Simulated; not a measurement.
# What HF and r²SCAN cost for GaGeSiHF

GaGeSiHF has 5 atoms, and is taken here with a charge of +1 and with spin multiplicity 1. A run at the r²SCAN-D4/def2-SVP level (101 basis functions) finished in 6.9 s, on 1 thread of an AMD EPYC (Zen 3).

Neighbour distances: Ge–Si 2.27 Å, Ga–F 2.06 Å, Si–H 1.48 Å. No bond of normal length joins GaF and GeSiH, which come within 2.28 Å. Single points, computed with an electronic-structure code. Each one ran with 1 thread of an AMD EPYC (Zen 3).
- r²SCAN-D4 (def2-SVP, 101 functions; no search from other starts): 6.9 s; energy −4390.73350 hartree, HOMO–LUMO gap 0.58 eV
- HF (STO-3G, 51 functions): 12 s; energy −4336.48529 hartree

No cost ratio is given, since the runs differ in settings.

The r²SCAN-D4/def2-SVP run was launched with `dft run input.yaml --threads 1 --pin off --max-ram 2610MiB --events-out events.jsonl --progress --plain --runs-dir runs`.

Each time is the wall time of a single run on a host shared with other jobs, which makes it rough. The times of the program are those of a development build of December 2026. Unless noted, its times include a search for a lower state from other starts. The results hold for the settings shown, and need not be converged.
